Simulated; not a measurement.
# The cost of calculations on Si72N95S

The system is a supercell of composition Si72N95S with a charge of −1 per cell. A run at the HSE06 level (168 atoms, 1×1×1 k mesh) took 6.3 min, on 8 threads of an Intel Xeon Platinum 8488C (Sapphire Rapids), building on an earlier run. Every run below took under ten minutes.

Cell: 168 atoms, edges of 13.273, 13.273 and 11.705 Å, angles of 90°, 90° and 120°, 10.63 Å³ per atom. Single points with forces, computed with an electronic-structure code. Settings: no spin polarisation. Each one ran with 8 threads of an Intel Xeon Platinum 8488C (Sapphire Rapids).
- PBE (plane waves to 420 eV with PAW (an earlier set); 2×2×2 shifted mesh; started from an earlier run; also populations and analysis of states): 2.9 min; gap 1.74 eV, largest force 0.043 eV/Å
- r²SCAN (plane waves to 500 eV with PAW (an earlier set); 1×1×1 mesh): 37 s; gap 2.02 eV, largest force 0.258 eV/Å
- HSE06 (plane waves to 420 eV with PAW (an earlier set); 1×1×1 mesh; started from an earlier run; also populations and analysis of states): 6.3 min; gap 2.68 eV, largest force 0.290 eV/Å

No ratio to PBE is drawn for r²SCAN or HSE06, since the runs differ in settings.

The HSE06 run was launched with `dft run input.yaml --threads 8 --pin off --max-ram 19783MiB --backend cpu --events-out ev --progress --plain --runs-dir out`.

Times are wall-clock times, each measured once on a shared host, where other jobs can slow it. The times of the program are those of a development build of December 2026. Gaps lie between the cell's highest filled and lowest empty level on the k mesh. The results hold for the settings shown, and need not be converged.
